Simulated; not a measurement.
# CH3AlFIn at 2 levels of theory: results, times and hardware

CH3AlFIn (SMILES [F][AlH][CH2][In]) has 7 atoms, and is taken here as neutral and with spin multiplicity 3, which need not be its ground state. A run at the PBE0/def2-TZVPD level (203 basis functions) needed 2.4 min, on 1 thread of an AMD EPYC (Zen 3). Every run below took under five minutes.

Neighbour distances include: In–C 2.30 Å, Al–F 1.68 Å, Al–C 1.91 Å, Al–H 1.58 Å. Single point, computed with an electronic-structure code. Settings: def2-TZVPD (203 functions); unrestricted; core potential. PBE0 took 2.4 min on 1 thread of an AMD EPYC (Zen 3). Result: energy −572.12617 hartree.

Another geometry was used too. Neighbour distances include: In–C 2.35 Å, Al–F 1.66 Å, Al–C 1.95 Å, Al–H 1.55 Å. Single point, run with an electronic-structure code. Settings: def2-SVP (87 functions); unrestricted; no search from other starts; core potential. r²SCAN-D4 took 20 s on 1 thread of an AMD EPYC (Zen 3). Result: energy −572.09304 hartree.

The PBE0/def2-TZVPD run was launched with `dft run input.yaml --threads 1 --pin off --max-ram 2610MiB --events-out events.jsonl --progress --plain --runs-dir runs`.

Each time is the wall time of a single run on a host shared with other jobs, which makes it rough. The times of the program are those of a development build of December 2026. Unless noted, its times include a search for a lower state from other starts. Results belong to these settings; their convergence is not shown here.
